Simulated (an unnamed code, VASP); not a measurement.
# CaMoTe4: results and run times by method

The system is a crystal of composition CaMoTe4. A relaxation of cell and atoms at the r²SCAN+rVV10 level (6 atoms, 6×6×6 k mesh) needed 79 min in VASP, with 1 MPI rank on an Intel Xeon.

Starting cell: 6 atoms, space group P-6m2, edges of 7.871, 7.871 and 3.592 Å, angles of 90°, 90° and 120°, 32.12 Å³ per atom. Relaxation of cell and atoms, run with VASP 6.6.1. Settings: plane waves to 550 eV with PAW (Ca_sv, Mo_sv, Te); a 6×6×6 k mesh; no spin polarisation. r²SCAN+rVV10 took 79 min with 1 MPI rank on an Intel Xeon. Result: relaxed volume 33.45 Å³/atom, no gap.

The time of r²SCAN+rVV10 includes a first relaxation with PBE, which took 20 min.

Starting cell: 6 atoms, space group P-6m2, edges of 6.848, 6.848 and 5.438 Å, angles of 90°, 90° and 120°, 36.81 Å³ per atom. Relaxation of cell and atoms, run with the unnamed code. Settings: plane waves to 420 eV with PAW; a 6×6×4 k mesh; no spin polarisation; PBEsol. Result: relaxed volume 32.12 Å³/atom, no gap.

Each step of the r²SCAN+rVV10 run was launched with `mpirun -np 1 vasp_std > vasp.out`.

Each time is the wall time of a single run on a shared host, where other jobs can slow it. The unnamed code was a development build of December 2026. The results hold for the settings shown, and need not be converged.
